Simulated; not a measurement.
OF at 10 levels of theory: results, times and hardware

OF has 2 atoms, and is taken here as neutral and with spin multiplicity 6, which need not be its ground state. A run at the CCSD(T)/def2-QZVPP level (114 basis functions) finished in 36 s, on 4 threads of an Arm Neoverse V2. Every run below took under a minute.

No bond of normal length joins O and F, which come within 1.74 Å. Single points, computed with an electronic-structure code.

Method   Basis                       Energy (hartree)  Correlation energy (hartree)  Wall time  Hardware                                            Notes
PBE      6-31G (18 functions)        −173.60992        –                             1.4 s      1 thread, AMD EPYC 7R13 (Zen 3)                     unrestricted
r²SCAN   6-31G (18 functions)        −173.70346        –                             1.5 s      1 thread, AMD EPYC 7R13 (Zen 3)                     unrestricted
HF       6-31G (18 functions)        −173.12728        –                             0.34 s     1 thread, AMD EPYC 7R13 (Zen 3)                     unrestricted
B3LYP    6-31G (18 functions)        −173.77782        –                             0.97 s     1 thread, AMD EPYC 7R13 (Zen 3)                     unrestricted
PBE0     6-31G (18 functions)        −173.61179        –                             0.52 s     1 thread, AMD EPYC 7R13 (Zen 3)                     unrestricted
ωB97M-V  6-31G (18 functions)        −173.72791        –                             2.2 s      1 thread, AMD EPYC 7R13 (Zen 3)                     unrestricted
B2PLYP   6-31G (18 functions)        −173.60226        –                             1.1 s      1 thread, AMD EPYC 7R13 (Zen 3)                     2 frozen orbitals; unrestricted
RPA@PBE  6-31G (18 functions)        −173.34544        −0.25234                      2.2 s      1 thread, AMD EPYC 7R13 (Zen 3)                     2 frozen orbitals; unrestricted
CCSD(T)  6-31G (18 functions)        −173.26081        −0.13353                      1.1 s      1 thread, AMD EPYC 7R13 (Zen 3)                     2 frozen orbitals; unrestricted
CCSD(T)  def2-QZVPP (114 functions)  −174.10894        −0.38419                      36 s       4 threads, Arm Neoverse V2                          2 frozen orbitals; unrestricted
full CI  6-31G (18 functions)        −173.26573        –                             8.5 s      1 × NVIDIA H100 + 2 threads, AMD EPYC 7R13 (Zen 3)  2 frozen orbitals; restricted open-shell

No ratio to PBE/6-31G is drawn for the higher levels, because of different hardware or settings or searches for a lower state. Some correlated runs don't start from the lowest Hartree–Fock determinant.

The CCSD(T)/def2-QZVPP run was launched with:
    dft run in.yaml --threads 4 --pin off --events-out ev --progress --plain --max-ram 9574MiB

Times are wall-clock times, each measured once on a host shared with other jobs, which makes it rough. Other jobs may have used the GPU too. The program was a development build of December 2026, and later builds may differ in speed. Unless noted, its times include a search for a lower state from other starts. The results hold for the settings shown, and need not be converged.
